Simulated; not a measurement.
# Timings for CoSi12N16: PBE, r²SCAN and more

The system is a supercell of composition CoSi12N16. A run at the r²SCAN level (29 atoms, 1×1×1 shifted k mesh) needed 8.0 s, on 8 threads of an AMD EPYC 7R43 (Zen 3). Every run below took under ten seconds.

Cell: 29 atoms, edges of 7.663, 7.663 and 5.852 Å, angles of 90°, 90° and 120°, 10.26 Å³ per atom. Single points with forces, run with an electronic-structure code. Settings: a 1×1×1 shifted k mesh; spin-polarised; total moment held. Hardware for each run: 8 threads of an AMD EPYC 7R43 (Zen 3).
- LDA (plane waves to 420 eV with PAW (an earlier set)): 3.4 s; gap 0.48 eV, largest force 0.566 eV/Å, net moment 1.00 μB
- PBE (plane waves to 550 eV with PAW (an earlier set)): 4.6 s; gap 0.88 eV, largest force 0.026 eV/Å, net moment 1.00 μB
- r²SCAN (plane waves to 500 eV with PAW (an earlier set)): 8.0 s; gap 1.59 eV, largest force 0.195 eV/Å, net moment 1.00 μB

No ratio to PBE is drawn for r²SCAN, since the runs differ in settings.

The r²SCAN run was launched with `dft run input.yaml --threads 8 --pin off --max-ram 18841MiB --backend cpu --events-out ev --progress --plain --runs-dir out`.

Each time is the wall time of a single run on a host shared with other jobs, which makes it rough. The program was a development build of December 2026, and later builds may differ in speed. With spin, its times can include a search for a lower state. Gaps lie between the cell's highest filled and lowest empty level on the k mesh. The 1×1×1 mesh is coarse, and a denser one would cost more. Some runs may not have reached the lowest state. The results hold for the settings shown, and need not be converged.
